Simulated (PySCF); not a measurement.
# The cost of calculations on C3BN3S3

C3BN3S3 (SMILES S=C=NB(N=C=S)N=C=S) has 10 atoms, and is taken here as neutral and with spin multiplicity 1. An NMR calculation at the B3LYP/pcSseg-1 level (191 basis functions) needed 23 s in PySCF, on 1 thread of an Arm Neoverse V1. Every run below took under a minute.

Neighbour distances: C–S 1.57 Å, C–N 1.20 Å, B–N 1.42 Å. NMR calculations, run with PySCF 2.14.0 (with in-house routines). Settings: pcSseg-1 (191 functions); density fitting. Each run used 1 thread of an Arm Neoverse V1.

| Method | Mean C shielding (ppm) | HOMO–LUMO gap (eV) | Wall time | Notes |
| --- | --- | --- | --- | --- |
| B3LYP | 37.3 | 4.22 | 23 s |  |
| PBE0 | 41.9 | 4.58 | 35 s | also field gradients, a triplet excitation and fields on a grid |

No ratio is drawn from the two times, since the runs differ in settings.

Each time is the wall time of a single run on a shared host, where other jobs can slow it. The results hold for the settings shown, and need not be converged.
